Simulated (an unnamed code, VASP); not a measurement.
Timings for SrSnO3: HSE06 and more

The system is an interface cell of composition SrSnO3. A run at the HSE06 level (5 atoms, 4×4×2 k mesh) took 5.8 s in the unnamed code, on one NVIDIA H100 GPU and 2 threads of an AMD EPYC 7R13 (Zen 3).

Cell: 5 atoms, edges of 4.122, 4.122 and 4.026 Å, angles of 90°. Single points with forces, populations and analysis of states, computed with the unnamed code. Settings: a 4×4×2 k mesh; no spin polarisation. Each run used one NVIDIA H100 GPU and 2 threads of an AMD EPYC 7R13 (Zen 3).

Method  Basis        Gap (eV)  Wall time
r²SCAN  PAW, 500 eV  1.90      3.5 s
HSE06   PAW, 420 eV  2.85      5.8 s

No cost ratio is given, since the runs differ in settings.

The cell is the same as above. Single points with forces and stress, computed with VASP 6.6.1. Settings: plane waves to 520 eV with PAW (O, Sn_d, Sr_sv); no spin polarisation.

Method  k mesh  Gap (eV)  Hardware
PBEsol  5×5×4   1.13      1 MPI rank, Intel Xeon Platinum 8481C (Sapphire Rapids)
HSE06   4×4×2   2.84      1 MPI rank, AMD EPYC (Zen 5)

The HSE06 (unnamed code) run was launched with:
    dft run in.yaml --threads 2 --pin off --max-ram 20900MiB --runs-dir r --events-out ev --progress --plain --backend cuda --devices 0, --max-vram 18GiB

Each time is the wall time of a single run on a host shared with other jobs, which makes it rough. Other jobs may have used the GPU too. The times of the unnamed code are those of a development build of December 2026. Gaps lie between the cell's highest filled and lowest empty level on the k mesh. The 4×4×2 mesh is coarse, and a denser one would cost more. The results hold for the settings shown, and need not be converged.
